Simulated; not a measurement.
# What r²SCAN and CCSD(T) cost for CH4AgAl

CH4AgAl (SMILES [CH3][AlH][Ag]) has 7 atoms, and is taken here as neutral and with spin multiplicity 1. A run at the CCSD(T)/def2-TZVP level (132 basis functions) needed 39 s, on 1 thread of an Arm Neoverse V2. Every run below took under a minute.

Neighbour distances: Ag–Al 2.43 Å, Al–C 1.96 Å, Al–H 1.60 Å, C–H 1.10 to 1.11 Å. Single points, run with an electronic-structure code. Settings: core potential. Each run used 1 thread of an Arm Neoverse V2.
- PBE0 (def2-TZVPD, 156 functions; also forces): 5.4 s; energy −429.79077 hartree, HOMO–LUMO gap 4.52 eV, dipole 1.66 D
- CCSD(T) (def2-TZVP, 132 functions; 6 frozen orbitals): 39 s; energy −429.01218 hartree, correlation energy −0.76575 hartree

No ratio is drawn from the two times, since the runs differ in settings.

Another geometry was used too. Neighbour distances: Ag–Al 2.52 Å, Al–C 2.00 Å, Al–H 1.60 Å, C–H 1.10 Å. Single point, run with an electronic-structure code. Settings: def2-SVP (83 functions); no search from other starts; core potential. r²SCAN-D4 took 2.3 s on 1 thread of an Arm Neoverse V2. Result: energy −429.79047 hartree.

The CCSD(T)/def2-TZVP run was launched with `dft run input.yaml --threads 1 --pin off --max-ram 2610MiB --events-out events.jsonl --progress --plain --runs-dir runs`.

Each time is the wall time of a single run on a host shared with other jobs, which makes it rough. The times of the program are those of a development build of December 2026. Unless noted, its times include a search for a lower state from other starts. Results belong to these settings; their convergence is not shown here.
